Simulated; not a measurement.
# C4H4O: results and run times by method

C4H4O has 9 atoms, and is taken here with a charge of +1 and with spin multiplicity 2. A run at the CCSD(T)/def2-TZVPP level (211 basis functions) took 2.2 min, on 4 threads of an Intel Xeon Platinum 8488C (Sapphire Rapids). Every run below took under five minutes.

Neighbour distances: C–O 1.36 Å, C–C 1.20 to 1.43 Å, O–H 0.96 Å, C–H 1.06 to 1.08 Å. Single points, computed with an electronic-structure code. Settings: unrestricted. Hardware for each run: 4 threads of an Intel Xeon Platinum 8488C (Sapphire Rapids).

| Method | Basis | Energy (hartree) | Correlation energy (hartree) | Wall time | Notes |
| --- | --- | --- | --- | --- | --- |
| PBE-D4 | def2-TZVPP (211 functions) | −229.45314 | – | 2.1 s |  |
| r²SCAN-D4 | def2-TZVPP (211 functions) | −229.59979 | – | 3.0 s |  |
| B3LYP-D4 | def2-TZVPP (211 functions) | −229.73941 | – | 2.5 s |  |
| PBE0-D4 | def2-TZVPP (211 functions) | −229.45638 | – | 2.4 s |  |
| ωB97M-V | def2-TZVPP (211 functions) | −229.63630 | – | 6.0 s |  |
| B2PLYP | def2-TZVPP (211 functions) | −229.53904 | – | 3.8 s | 5 frozen orbitals |
| MP2 | def2-QZVPP (405 functions) | −229.23646 | −0.85269 | 49 s | 5 frozen orbitals |
| CCSD(T) | def2-TZVPP (211 functions) | −229.24473 | −0.87071 | 2.2 min | 5 frozen orbitals |

No ratio to PBE-D4/def2-TZVPP is drawn for the higher levels, because of different settings or searches for a lower state.

The CCSD(T)/def2-TZVPP run was launched with `dft run in.yaml --threads 4 --pin off --events-out ev --progress --plain --max-ram 10444MiB`.

Times are wall-clock times, each measured once on a shared host, where other jobs can slow it. The times of the program are those of a development build of December 2026. Unless noted, its times include a search for a lower state from other starts. The results hold for the settings shown, and need not be converged.
